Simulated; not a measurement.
# What BLYP and CCSD(T) cost for InBSiH5SF

InBSiH5SF has 10 atoms, and is taken here as neutral and with spin multiplicity 1. A run at the CCSD(T)/def2-TZVPP level (266 basis functions) finished in 3.1 min, on 4 threads of an Intel Xeon Platinum 8175M (Skylake). Every run below took under five minutes.

Neighbour distances include: In–S 2.50 Å, In–B 2.68 Å, Si–S 2.17 Å, Si–F 1.59 Å. Single points, run with an electronic-structure code. Settings: core potential. Each run used 4 threads of an Intel Xeon Platinum 8175M (Skylake).

| Method | Basis | Energy (hartree) | Correlation energy (hartree) | HOMO–LUMO gap (eV) | Dipole (D) | Wall time | Notes |
| --- | --- | --- | --- | --- | --- | --- | --- |
| BLYP-D4 | def2-TZVPP (266 functions) | −1005.61021 | – | 4.30 | – | 3.3 s |  |
| revPBE-D4 | def2-TZVPP (266 functions) | −1005.57391 | – | 4.42 | – | 2.7 s |  |
| B97M-V | def2-TZVPP (266 functions) | −1005.48796 | – | 4.75 | – | 11 s |  |
| r²SCAN-D4 | def2-TZVPP (266 functions) | −1005.64092 | – | 4.90 | 2.72 | 6.0 s | also forces |
| HSE06-D4 | def2-TZVPP (266 functions) | −1005.26873 | – | 5.42 | – | 5.5 s |  |
| PBE0-D4 | def2-TZVPP (266 functions) | −1005.29091 | – | 6.16 | – | 4.8 s |  |
| ωB97X-V | def2-TZVPP (266 functions) | −1005.50934 | – | 10.07 | – | 11 s |  |
| B2PLYP | def2-TZVPP (266 functions) | −1005.12683 | – | – | – | 8.5 s | 16 frozen orbitals |
| MP2 | def2-QZVPP (486 functions) | −1004.08581 | −1.20829 | – | – | 28 s | 16 frozen orbitals |
| RPA@PBE | def2-TZVPP (266 functions) | −1004.30997 | −1.53853 | – | – | 7.0 s | 16 frozen orbitals |
| CCSD(T) | def2-TZVPP (266 functions) | −1003.88741 | −1.03741 | – | – | 3.1 min | 16 frozen orbitals |

On like hardware and at like settings, B2PLYP/def2-TZVPP took about 2.6 times as long as BLYP-D4/def2-TZVPP, RPA@PBE/def2-TZVPP about 2.1 times and CCSD(T)/def2-TZVPP about 55 times. No ratio to BLYP-D4/def2-TZVPP is drawn for r²SCAN-D4/def2-TZVPP or MP2/def2-QZVPP, since the runs differ in settings.

The CCSD(T)/def2-TZVPP run was launched with `dft run in.yaml --threads 4 --pin off --events-out ev --progress --plain --max-ram 10444MiB`.

Times are wall-clock times, each measured once on a shared host, where other jobs can slow it. The program was a development build of December 2026, and later builds may differ in speed. Unless noted, its times include a search for a lower state from other starts. The results hold for the settings shown, and need not be converged.
